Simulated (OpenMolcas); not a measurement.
Timings for CH3Li: PBE, CCSD(T) and more

CH3Li (SMILES [Li][CH3]) has 5 atoms, and is taken here as neutral and with spin multiplicity 3, which need not be its ground state. A run at the CCSD(T)/STO-3G level (13 basis functions) took 2.1 s in OpenMolcas, on 1 thread of an Arm Neoverse V2. Every run below took under ten seconds.

Neighbour distances: Li–C 1.91 Å, C–H 1.09 to 1.10 Å. Single points, run with OpenMolcas 26.06. Settings: STO-3G (13 functions). Each run used 1 thread of an Arm Neoverse V2.

Method   Energy (hartree)  Dipole (D)  Wall time  Notes
PBE      −46.59850         4.96        4.8 s      unrestricted
SVWN5    −46.13780         5.07        3.9 s      unrestricted
r²SCAN   −46.65989         4.94        6.6 s      unrestricted
HF       −46.36506         4.93        1.5 s      unrestricted
B3LYP    −46.69625         4.96        5.4 s      unrestricted
M06-2X   −46.67570         4.74        6.6 s      unrestricted
PBE0     −46.62071         4.97        4.8 s      unrestricted
CCSD(T)  −46.43199         –           2.1 s      1 frozen orbital; restricted open-shell

At the same numerical settings on the same kind of machine, r²SCAN took about 1.4 times as long as PBE, and PBE0 about as long. No ratio to PBE is drawn for CCSD(T), since the runs differ in settings.

The CCSD(T) run was launched with:
    pymolcas mol.input > mol.log

Times are wall-clock times, each measured once on a host shared with other jobs, which makes it rough. Results belong to these settings; their convergence is not shown here.
